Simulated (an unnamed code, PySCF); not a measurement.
# C4H9P: results and run times by method

C4H9P (SMILES CCC1CP1) has 14 atoms, and is taken here as neutral and with spin multiplicity 1.

Neighbour distances: C–P 1.85 Å, C–C 1.50 to 1.52 Å, P–H 1.40 Å, C–H 1.08 to 1.09 Å. Single points, computed with the unnamed code. Each one ran with 2 threads of an Intel Xeon at 2.7 GHz.
- r²SCAN-D4 (def2-SVP, 119 functions; no search from other starts): 3.6 s; energy −498.82262 hartree
- HF (STO-3G, 38 functions): 0.30 s; energy −491.75818 hartree

No cost ratio is given, since the runs differ in settings.

Neighbour distances: C–P 1.85 Å, C–C 1.50 to 1.52 Å, P–H 1.40 Å, C–H 1.08 to 1.09 Å. NMR calculation with field gradients, run with PySCF 2.14.0 (with in-house routines). Settings: pcSseg-1 (137 functions); density fitting; PBE0. Result: mean C shielding 164.3 ppm, mean H shielding 30.68 ppm, HOMO–LUMO gap 7.82 eV.

The r²SCAN-D4/def2-SVP run was launched with `dft run input.yaml --threads 2 --pin off --max-ram 4350MiB --events-out events.jsonl --progress --plain --runs-dir runs`.

Times are wall-clock times, each measured once on a host shared with other jobs, which makes it rough. The unnamed code was a development build of December 2026, and later builds may differ in speed. Unless noted, its times include a search for a lower state from other starts. The results hold for the settings shown, and need not be converged.
